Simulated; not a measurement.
How long does CCSD(T) take for CH7NOSSi?

CH7NOSSi (SMILES NC(O)([SiH3])S) has 12 atoms, and is taken here as neutral and with spin multiplicity 1. A run at the CCSD(T)/def2-TZVPP level (275 basis functions) needed 4.3 min, on 4 threads of an AMD EPYC 7R43 (Zen 3). Every run below took under five minutes.

Neighbour distances include: C–S 1.85 Å, Si–C 1.91 Å, C–O 1.39 Å, C–N 1.45 Å. Single points, run with an electronic-structure code. Each one ran with 4 threads of an AMD EPYC 7R43 (Zen 3).

Method      Basis                       Energy (hartree)  Correlation energy (hartree)  HOMO–LUMO gap (eV)  Dipole (D)  Wall time  Notes
LDA         def2-TZVPP (275 functions)  −856.15371        –                             4.70                –           2.2 s
revPBE-D4   def2-TZVPP (275 functions)  −859.90113        –                             4.85                –           2.9 s
B97M-V      def2-TZVPP (275 functions)  −859.84710        –                             5.32                –           10 s
r²SCAN-D4   def2-TZVPP (275 functions)  −859.91365        –                             5.35                1.13        6.5 s      also forces
HSE06-D4    def2-TZVPP (275 functions)  −859.58882        –                             6.15                –           4.7 s
PBE0-D4     def2-TZVPP (275 functions)  −859.61212        –                             6.93                –           4.4 s
r²SCANh-D4  def2-TZVPP (275 functions)  −859.90049        –                             6.13                –           6.5 s
B2PLYP      def2-TZVPP (275 functions)  −859.67647        –                             –                   –           8.5 s      13 frozen orbitals
MP2         def2-QZVPP (521 functions)  −858.82707        −1.00657                      –                   –           38 s       13 frozen orbitals
RPA@PBE     def2-TZVPP (275 functions)  −859.27155        −1.54708                      –                   –           4.9 s      13 frozen orbitals
CCSD(T)     def2-TZVPP (275 functions)  −858.81759        −1.02555                      –                   –           4.3 min    13 frozen orbitals

On like hardware and at like settings, B2PLYP/def2-TZVPP took about 3.9 times as long as LDA/def2-TZVPP, RPA@PBE/def2-TZVPP about 2.3 times and CCSD(T)/def2-TZVPP about 120 times. No ratio to LDA/def2-TZVPP is drawn for r²SCAN-D4/def2-TZVPP or MP2/def2-QZVPP, since the runs differ in settings.

The CCSD(T)/def2-TZVPP run was launched with:
    dft run in.yaml --threads 4 --pin off --events-out ev --progress --plain --max-ram 10444MiB

Times are wall-clock times, each measured once on a host shared with other jobs, which makes it rough. The times of the program are those of a development build of December 2026. Unless noted, its times include a search for a lower state from other starts. Results belong to these settings; their convergence is not shown here.
